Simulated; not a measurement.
# How long does PBE0 take for C3H3FN2S?

C3H3FN2S (SMILES Fc1n[nH]cc1S) has 10 atoms, and is taken here as neutral and with spin multiplicity 3, which need not be its ground state. A run at the PBE0/def2-SVPD level (174 basis functions) took 31 s, on 2 threads of an Arm Neoverse V2. Every run below took under a minute.

Neighbour distances include: C–S 1.77 Å, C–F 1.32 Å, N–N 1.35 Å, C–N 1.31 to 1.35 Å. Single point, computed with an electronic-structure code. Settings: def2-SVPD (174 functions); unrestricted. PBE0 took 31 s on 2 threads of an Arm Neoverse V2. Result: energy −722.63398 hartree.

Another geometry was used too. Neighbour distances include: C–S 1.76 Å, C–F 1.32 Å, N–N 1.33 Å, C–N 1.31 to 1.35 Å. Single point, run with an electronic-structure code. Settings: def2-SVP (117 functions); unrestricted; no search from other starts. r²SCAN-D4 took 6.0 s on 2 threads of an Arm Neoverse V2. Result: energy −722.90788 hartree.

The PBE0/def2-SVPD run was launched with `dft run input.yaml --threads 2 --pin off --max-ram 5220MiB --events-out events.jsonl --progress --plain --runs-dir runs`.

Each time is the wall time of a single run on a host shared with other jobs, which makes it rough. The program was a development build of December 2026, and later builds may differ in speed. Unless noted, its times include a search for a lower state from other starts. Results belong to these settings; their convergence is not shown here.
